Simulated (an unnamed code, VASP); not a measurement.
# Ga8BiAs7 at 2 levels of theory: results, times and hardware

The system is a periodic cell of composition Ga8BiAs7. A run at the r²SCAN level (64 atoms, 1×1×1 shifted k mesh) took 5.9 s in the unnamed code, on one NVIDIA GB200 GPU and 8 threads of an Arm Neoverse V2.

Cell: 64 atoms, edges of 11.480 Å, angles of 90°, 23.64 Å³ per atom. Single point with forces, populations and analysis of states, computed with the unnamed code. Settings: plane waves to 500 eV with PAW; a 1×1×1 shifted k mesh; no spin polarisation; symmetry off. r²SCAN took 5.9 s on one NVIDIA GB200 GPU and 8 threads of an Arm Neoverse V2. Result: gap 1.32 eV, largest force 0.057 eV/Å.

The cell is the same as above. Single point with forces and stress, run with VASP 6.6.1. Settings: plane waves to 500 eV with PAW (As, Bi_d, Ga_d); a 1×1×1 shifted k mesh; no spin polarisation; symmetry off; PBEsol. Result: gap 0.90 eV, pressure 0.1 GPa, largest force 0.023 eV/Å.

A busy host probably lengthened the run of PBEsol.

The r²SCAN run was launched with `dft run in.yaml --threads 8 --pin off --max-ram 118750MiB --runs-dir r --events-out ev --progress --plain --backend cuda --devices 0, --max-vram 170GiB`.

Each time is the wall time of a single run on a host shared with other jobs, which makes it rough. Other jobs may have used the GPU too. The times of the unnamed code are those of a development build of December 2026. Gaps are read on the k mesh, which can miss the band edges. The results hold for the settings shown, and need not be converged.
